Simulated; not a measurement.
# Timings for C3H9ClS3Sn: r²SCAN and B97

C3H9ClS3Sn (SMILES C[S][Sn]([Cl])([S]C)[S]C) has 17 atoms, and is taken here as neutral and with spin multiplicity 3, which need not be its ground state. A run at the B97/def2-SVP level (185 basis functions) needed 72 s, on 4 threads of an AMD EPYC 7R13 (Zen 3).

Neighbour distances: Sn–Cl 2.34 Å, Sn–S 2.38 to 2.39 Å, C–S 1.82 Å, C–H 1.09 Å. Single point, run with an electronic-structure code. Settings: def2-SVP (185 functions); unrestricted; density fitting; core potential. B97 took 72 s on 4 threads of an AMD EPYC 7R13 (Zen 3). Result: energy −1987.94572 hartree.

Another geometry was used too. Neighbour distances: Sn–Cl 2.48 Å, Sn–S 2.17 to 2.39 Å, C–S 1.65 to 1.86 Å, C–H 0.80 to 1.20 Å. The geometry need not be a minimum. Single point with forces, run with an electronic-structure code. Settings: def2-TZVPP (437 functions); unrestricted; scalar-relativistic; core potential. r²SCAN-D3(BJ)-ATM took 21 s on one NVIDIA H100 GPU and 4 threads of an AMD EPYC 7R13 (Zen 3). Result: energy −1992.82331 hartree, dipole 4.02 D.

The B97/def2-SVP run was launched with `dft run in.yaml --threads 4 --pin off --events-out ev --progress --plain --max-ram 46080MiB --backend cpu`.

Each time is the wall time of a single run on a shared host, where other jobs can slow it. Other jobs may have used the GPU too. The program was a development build of December 2026, and later builds may differ in speed. Unless noted, its times include a search for a lower state from other starts. Results belong to these settings; their convergence is not shown here.
